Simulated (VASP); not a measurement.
# Timings for Cr2C: PBE, r²SCAN and more

The system is a crystal of composition Cr2C. A run at the r²SCAN level (3 atoms, 11×11×6 k mesh) took 6.1 min in VASP, with 1 MPI rank on an Intel Xeon. Every run below took under ten minutes.

Cell: 3 atoms, space group P-3m1, edges of 2.816, 2.816 and 4.231 Å, angles of 90°, 90° and 120°, 9.68 Å³ per atom. Single points with forces, stress and populations, run with VASP 6.6.1. Settings: spin-polarised.
- PBE (plane waves to 520 eV with PAW (C, Cr_pv); 6×6×4 mesh): 30 s with 1 MPI rank on an Intel Xeon Platinum 8259CL (Cascade Lake); no gap, pressure 3.8 GPa, largest force 0.089 eV/Å, net moment 0.00 μB
- PBEsol (plane waves to 520 eV with PAW (C, Cr_pv); 13×13×8 mesh; total moment held; also fields on a grid): 95 s with 1 MPI rank on an Intel Xeon; pressure 16.2 GPa, largest force 0.110 eV/Å, net moment 3.60 μB
- r²SCAN (plane waves to 660 eV with PAW (C, Cr_pv); 11×11×6 mesh): 6.1 min with 1 MPI rank on an Intel Xeon; no gap, pressure −0.1 GPa, largest force 0.026 eV/Å, net moment 0.00 μB

No ratio to PBE is drawn for r²SCAN, since the runs differ in hardware and settings. The time of r²SCAN includes a first step with PBE, which took 89 s.

Each step of the r²SCAN run was launched with `mpirun -np 1 vasp_std > vasp.out`.

Times are wall-clock times, each measured once on a shared host, where other jobs can slow it. Some runs may not have reached the lowest state. Results belong to these settings; their convergence is not shown here.
